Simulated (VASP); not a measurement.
# The cost of calculations on ThTe3

The system is a crystal of composition ThTe3. A run at the r²SCAN level (4 atoms, 5×5×5 k mesh) finished in 2.1 min in VASP, with 1 MPI rank on an Intel Xeon. Every run below took under ten minutes.

Cell: 4 atoms, space group Pm-3m, edges of 6.044 Å, angles of 90°, 55.19 Å³ per atom. Single points, run with VASP 6.6.1. Settings: plane waves to 500 eV with PAW (Te, Th); a 6×6×6 k mesh. Hardware for each run: 1 MPI rank on an Intel Xeon.

| Method | Gap (eV) | Pressure (GPa) | Wall time | Notes |
| --- | --- | --- | --- | --- |
| PBE+SOC | – | 1.2 | 6.1 min | noncollinear spin; also populations |
| PBEsol | none | 0.1 | 94 s | no spin polarisation |

No cost ratio is given, since the runs differ in settings.

Another cell: 4 atoms, space group Pm-3m, edges of 4.902 Å, angles of 90°, 29.44 Å³ per atom. Single point, run with VASP 6.6.1. Settings: plane waves to 800 eV with PAW (Te, Th); a 5×5×5 k mesh; no spin polarisation. r²SCAN took 2.1 min with 1 MPI rank on an Intel Xeon. Result: no gap, pressure −0.3 GPa.

The time of r²SCAN includes a first step with PBE, which took 31 s.

Each step of the r²SCAN run was launched with `mpirun -np 1 vasp_std > vasp.out`.

Times are wall-clock times, each measured once on a shared host, where other jobs can slow it. The results hold for the settings shown, and need not be converged.
